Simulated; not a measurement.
# Timings for ZnSiNH4O: HF and r²SCAN

ZnSiNH4O has 8 atoms, and is taken here with a charge of +1 and with spin multiplicity 1. A run at the r²SCAN-D4/def2-SVP level (97 basis functions) needed 0.90 s, on 2 threads of an Intel Xeon 6975P-C (Granite Rapids). Every run below took under ten seconds.

Neighbour distances include: Zn–Si 2.52 Å, Si–O 1.60 Å, Si–N 1.69 Å, Si–H 1.45 Å. Single points, run with an electronic-structure code. Hardware for each run: 2 threads of an Intel Xeon 6975P-C (Granite Rapids).

| Method | Basis | Energy (hartree) | Wall time | Notes |
| --- | --- | --- | --- | --- |
| r²SCAN-D4 | def2-SVP (97 functions) | −2200.51054 | 0.90 s | no search from other starts |
| HF | STO-3G (41 functions) | −2172.64732 | 0.54 s |  |

No ratio is drawn from the two times, since the runs differ in settings.

The r²SCAN-D4/def2-SVP run was launched with `dft run input.yaml --threads 2 --pin off --max-ram 4350MiB --events-out events.jsonl --progress --plain --runs-dir runs`.

Times are wall-clock times, each measured once on a host shared with other jobs, which makes it rough. The times of the program are those of a development build of December 2026. Unless noted, its times include a search for a lower state from other starts. Results belong to these settings; their convergence is not shown here.
